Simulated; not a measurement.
# What PBE and r²SCAN cost for Ni3GeN

The system is a crystal of composition Ni3GeN. A run at the r²SCAN level (5 atoms, 10×10×10 k mesh) took 39 s, on 1 thread of an Intel Xeon at 2.5 GHz (Skylake/Cascade Lake).

Cell: 5 atoms, space group Pm-3m, edges of 3.823 Å, angles of 90°, 11.18 Å³ per atom. Single points with forces and stress, computed with an electronic-structure code. Settings: a 10×10×10 k mesh. Each one ran with 1 thread of an Intel Xeon at 2.5 GHz (Skylake/Cascade Lake).
- PBE (plane waves to 420 eV with PAW; spin-polarised; also populations): 66 s; no gap, pressure 0.0 GPa
- r²SCAN (plane waves to 500 eV with PAW; no spin polarisation): 39 s; no gap, pressure −6.1 GPa

No ratio is drawn from the two times, since the runs differ in settings.

The r²SCAN run was launched with `dft run input.yaml --threads 1 --pin off --max-ram 2560MiB --backend cpu --events-out ev --progress --plain --runs-dir out`.

Times are wall-clock times, each measured once on a shared host, where other jobs can slow it. The program was a development build of December 2026, and later builds may differ in speed. Some runs may not have reached the lowest state. The results hold for the settings shown, and need not be converged.
